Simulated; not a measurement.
# What PBE and B3LYP cost for WH3OF4

WH3OF4 has 9 atoms, and is taken here as neutral and with spin multiplicity 2. A geometry optimisation at the B3LYP/def2-SVP level (117 basis functions) took 2.0 min, on 4 threads of an Intel Xeon Platinum 8375C (Ice Lake).

Neighbour distances at the start: W–F 1.86 to 1.89 Å, W–O 1.84 Å, W–H 1.72 Å, O–H 0.96 Å. No bond of normal length joins WH2OF4 and H, which come within 1.85 Å. Geometry optimisation, computed with an electronic-structure code. Settings: def2-SVP (117 functions); unrestricted; core potential. B3LYP took 2.0 min on 4 threads of an Intel Xeon Platinum 8375C (Ice Lake). Result: energy −543.32782 hartree, dipole 1.52 D.

Neighbour distances at the start: W–F 1.87 to 1.89 Å, W–O 1.88 Å, W–H 1.72 Å, O–H 0.98 Å. No bond of normal length joins WH2OF4 and H, which come within 2.13 Å. Geometry optimisation, computed with an electronic-structure code. Settings: def2-SVP (117 functions); unrestricted; core potential. PBE took 27 s on 4 threads of an Arm Neoverse V1. Result: energy −542.82111 hartree, dipole 2.90 D.

The B3LYP run was launched with `dft run input.yaml --threads 4 --pin off --max-ram 5120MiB --backend cpu --events-out ev --progress --plain --runs-dir out`.

Each time is the wall time of a single run on a shared host, where other jobs can slow it. The program was a development build of December 2026, and later builds may differ in speed. Unless noted, its times include a search for a lower state from other starts. Results belong to these settings; their convergence is not shown here.
